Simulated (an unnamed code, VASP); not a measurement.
# Timings for HgCdSe2: PBE, HSE06 and more

The system is a crystal of composition HgCdSe2. A run at the HSE06 level (4 atoms, 4×4×4 k mesh) finished in 3.7 min in the unnamed code, on 4 threads of an Arm Neoverse V1.

Cell: 4 atoms, space group R3m, edges of 7.530 Å, angles of 33.7°, 29.20 Å³ per atom. Single points with bands on a path, run with the unnamed code. Settings: no spin polarisation.

| Method | Basis | k mesh | Gap (eV) | Pressure (GPa) | Largest force (eV/Å) | Wall time | Hardware | Notes |
| --- | --- | --- | --- | --- | --- | --- | --- | --- |
| PBE | PAW, 420 eV | 8×8×8 | none | 1.6 | 0.013 | 30 s | 2 threads, Arm Neoverse V1 | also forces and stress |
| r²SCAN | PAW, 500 eV | 8×8×8 | 0.05 | 0.0 | 0.003 | 59 s | 2 threads, Arm Neoverse V1 | also forces, stress and fields on a grid |
| HSE06 | PAW, 420 eV | 4×4×4 | 0.52 | – | – | 3.7 min | 4 threads, Arm Neoverse V1 | also Wannier functions |

No ratio to PBE is drawn for r²SCAN or HSE06, since the runs differ in hardware or settings.

Starting cell: 4 atoms, space group R3m, edges of 7.549 Å, angles of 33.6°, 29.32 Å³ per atom. Relaxations of cell and atoms, computed with VASP 6.6.1. Settings: no spin polarisation.

| Method | Basis | k mesh | Relaxed volume (Å³/atom) | Gap (eV) |
| --- | --- | --- | --- | --- |
| LDA | PAW (Cd, Hg, Se), 500 eV | 5×5×5 | 27.76 | none |
| r²SCAN-D4 | PAW (Cd, Hg, Se), 550 eV | 6×6×6 | 28.98 | 0.05 |

r²SCAN-D4 includes a first relaxation with PBE.

The HSE06 run was launched with `dft run input.yaml --threads 4 --pin off --max-ram 3686MiB --backend cpu --events-out ev --progress --plain --runs-dir out`.

Times are wall-clock times, each measured once on a host shared with other jobs, which makes it rough. The unnamed code was a development build of December 2026, and later builds may differ in speed. Gaps are read on the k mesh, which can miss the band edges. Results belong to these settings; their convergence is not shown here.
